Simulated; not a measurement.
# How long does HSE06 take for Mg31NbS32?

The system is a supercell of composition Mg31NbS32 with a charge of +3 per cell. A run at the HSE06 level (64 atoms, 1×1×1 shifted k mesh) finished in 16 s, on one NVIDIA GB200 GPU and 8 threads of an Arm Neoverse V2. Every run below took under a minute.

Cell: 64 atoms, edges of 11.303 Å, angles of 90°, 22.56 Å³ per atom. Single point with forces, populations and analysis of states, computed with an electronic-structure code. Settings: plane waves to 420 eV with PAW; a 1×1×1 shifted k mesh; no spin polarisation; symmetry off. HSE06 took 16 s on one NVIDIA GB200 GPU and 8 threads of an Arm Neoverse V2. Result: gap 2.43 eV, largest force 0.130 eV/Å.

Starting cell: 64 atoms, edges of 11.303 Å, angles of 90°, 22.56 Å³ per atom. Its atoms' positions may differ from those above. Relaxation of the atoms, computed with an electronic-structure code. Further output: populations. Settings: plane waves to 420 eV with PAW; a 1×1×1 shifted k mesh; no spin polarisation; symmetry off. PBEsol took 4.8 s on one NVIDIA GB200 GPU and 8 threads of an Arm Neoverse V2. Result: gap 1.55 eV.

The HSE06 run was launched with `dft run in.yaml --threads 8 --pin off --max-ram 118750MiB --runs-dir r --events-out ev --progress --plain --backend cuda --devices 0, --max-vram 170GiB`.

Each time is the wall time of a single run on a shared host, where other jobs can slow it. Other jobs may have used the GPU too. The times of the program are those of a development build of December 2026. Gaps lie between the cell's highest filled and lowest empty level on the k mesh. The results hold for the settings shown, and need not be converged.
